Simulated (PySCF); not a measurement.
# Timings for N2H3: LDA, B3LYP and more

N2H3 has 5 atoms, and is taken here with a charge of −1 and with spin multiplicity 3, which need not be its ground state. A run at the B3LYP-D3(BJ)/ma-def2-TZVP level (88 basis functions) took 2.0 s in PySCF, on 1 thread of an Arm Neoverse V1. Every run below took under ten seconds.

Neighbour distances: N–N 1.33 Å, N–H 1.01 to 1.03 Å. Single points, computed with PySCF 2.14.0 (with in-house routines). Settings: ma-def2-TZVP (88 functions); unrestricted; density fitting. Each run used 1 thread of an Arm Neoverse V1.

| Method | Energy (hartree) | Wall time |
| --- | --- | --- |
| LDA | −110.33032 | 1.9 s |
| M06-L | −111.19648 | 9.4 s |
| B3LYP-D3(BJ) | −111.24146 | 2.0 s |
| HSE06 | −111.11620 | 4.3 s |
| PBE0-D3(BJ) | −111.10743 | 2.2 s |

No ratio to LDA is drawn for the higher levels, because of different settings or a very short run. The highest filled level lies above zero in at least one run, where the extra charge is then held only by the finite basis.

Each time is the wall time of a single run on a shared host, where other jobs can slow it. The results hold for the settings shown, and need not be converged.
